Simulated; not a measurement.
# Timings for CH6BFOSi: LDA, CCSD(T) and more

CH6BFOSi (SMILES FCOB[SiH3]) has 11 atoms, and is taken here as neutral and with spin multiplicity 1. A run at the CCSD(T)/def2-TZVPP level (250 basis functions) took 2.2 min, on 4 threads of a virtual AMD Turin.

Neighbour distances include: B–Si 2.03 Å, C–F 1.37 Å, C–O 1.39 Å, B–O 1.36 Å. Single points, run with an electronic-structure code. Each one ran with 4 threads of a virtual AMD Turin.

| Method | Basis | Energy (hartree) | Correlation energy (hartree) | HOMO–LUMO gap (eV) | Dipole (D) | Wall time | Notes |
| --- | --- | --- | --- | --- | --- | --- | --- |
| LDA | def2-TZVPP (250 functions) | −528.22856 | – | 4.13 | – | 1.4 s |  |
| BLYP-D4 | def2-TZVPP (250 functions) | −531.19785 | – | 4.36 | – | 1.7 s |  |
| B97M-V | def2-TZVPP (250 functions) | −531.11958 | – | 4.83 | – | 5.0 s |  |
| r²SCAN-D4 | def2-TZVPP (250 functions) | −531.09505 | – | 4.83 | 1.60 | 3.0 s | also forces |
| HSE06-D4 | def2-TZVPP (250 functions) | −530.84414 | – | 5.76 | – | 2.5 s |  |
| LC-ωPBE | def2-TZVPP (250 functions) | −531.00849 | – | 11.55 | – | 3.7 s |  |
| PBE0-D4 | def2-TZVPP (250 functions) | −530.86307 | – | 6.54 | – | 1.9 s |  |
| B2PLYP | def2-TZVPP (250 functions) | −530.95505 | – | – | – | 6.0 s | 9 frozen orbitals |
| MP2 | def2-QZVPP (478 functions) | −530.37346 | −0.94676 | – | – | 24 s | 9 frozen orbitals |
| RPA@PBE | def2-TZVPP (250 functions) | −530.79749 | −1.45691 | – | – | 5.5 s | 9 frozen orbitals |
| CCSD(T) | def2-TZVPP (250 functions) | −530.36161 | −0.95482 | – | – | 2.2 min | 9 frozen orbitals |

At the same numerical settings on the same kind of machine, B2PLYP/def2-TZVPP took about 4.4 times as long as LDA/def2-TZVPP, RPA@PBE/def2-TZVPP about 4.1 times and CCSD(T)/def2-TZVPP about 98 times. No ratio to LDA/def2-TZVPP is drawn for r²SCAN-D4/def2-TZVPP or MP2/def2-QZVPP, since the runs differ in settings.

Each time is the wall time of a single run on a host shared with other jobs, which makes it rough. The times of the program are those of a development build of December 2026. Unless noted, its times include a search for a lower state from other starts. The results hold for the settings shown, and need not be converged.
